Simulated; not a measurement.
# BH3S2O: results and run times by method

BH3S2O has 7 atoms, and is taken here as neutral and with spin multiplicity 1. A run at the CCSD(T)/def2-TZVPP level (188 basis functions) needed 57 s, on 2 threads of an Arm Neoverse V2. Every run below took under a minute.

Neighbour distances include: S–S 2.06 Å, B–S 1.82 Å, B–O 1.35 Å, S–H 1.35 Å. Single points, computed with an electronic-structure code. Settings: def2-TZVPP (188 functions). Hardware for each run: 2 threads of an Arm Neoverse V2.
- PBE-D4: 2.5 s; energy −897.94821 hartree
- r²SCAN-D4: 5.5 s; energy −898.29797 hartree
- B3LYP-D4: 3.5 s; energy −898.45505 hartree
- PBE0-D4: 3.4 s; energy −898.01613 hartree, HOMO–LUMO gap 6.13 eV
- ωB97M-V: 9.5 s; energy −898.32585 hartree
- CCSD(T) (12 frozen orbitals): 57 s; energy −897.26092 hartree, correlation energy −0.76162 hartree

On like hardware and at like settings, r²SCAN-D4 took about 2.2 times as long as PBE-D4, ωB97M-V about 3.9 times and CCSD(T) about 23 times.

The CCSD(T) run was launched with `dft run in.yaml --threads 2 --pin off --events-out ev --progress --plain --max-ram 4352MiB`.

Times are wall-clock times, each measured once on a host shared with other jobs, which makes it rough. The times of the program are those of a development build of December 2026. Unless noted, its times include a search for a lower state from other starts. Results belong to these settings; their convergence is not shown here.
